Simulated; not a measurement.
The cost of calculations on BSiNH5Cl3

BSiNH5Cl3 (SMILES [NH3+][BH2-][Si](Cl)(Cl)Cl) has 11 atoms, and is taken here as neutral and with spin multiplicity 3, which need not be its ground state. A run at the PBE0/def2-SVPD level (185 basis functions) finished in 26 s, on 2 threads of an Arm Neoverse V2.

Neighbour distances include: Si–Cl 2.06 to 2.10 Å, B–Si 1.99 Å, B–N 1.62 Å, N–H 1.02 Å. Single point, run with an electronic-structure code. Settings: def2-SVPD (185 functions); unrestricted. PBE0 took 26 s on 2 threads of an Arm Neoverse V2. Result: energy −1751.45006 hartree.

Another geometry was used too. Neighbour distances include: Si–Cl 2.04 to 2.10 Å, B–Si 1.98 Å, B–N 1.64 Å, N–H 1.02 Å. Single point, run with an electronic-structure code. Settings: def2-SVP (125 functions); unrestricted; no search from other starts. r²SCAN-D4 took 6.3 s on 2 threads of an Arm Neoverse V2. Result: energy −1751.93002 hartree.

The PBE0/def2-SVPD run was launched with:
    dft run input.yaml --threads 2 --pin off --max-ram 5220MiB --events-out events.jsonl --progress --plain --runs-dir runs

Times are wall-clock times, each measured once on a shared host, where other jobs can slow it. The times of the program are those of a development build of December 2026. Unless noted, its times include a search for a lower state from other starts. Results belong to these settings; their convergence is not shown here.
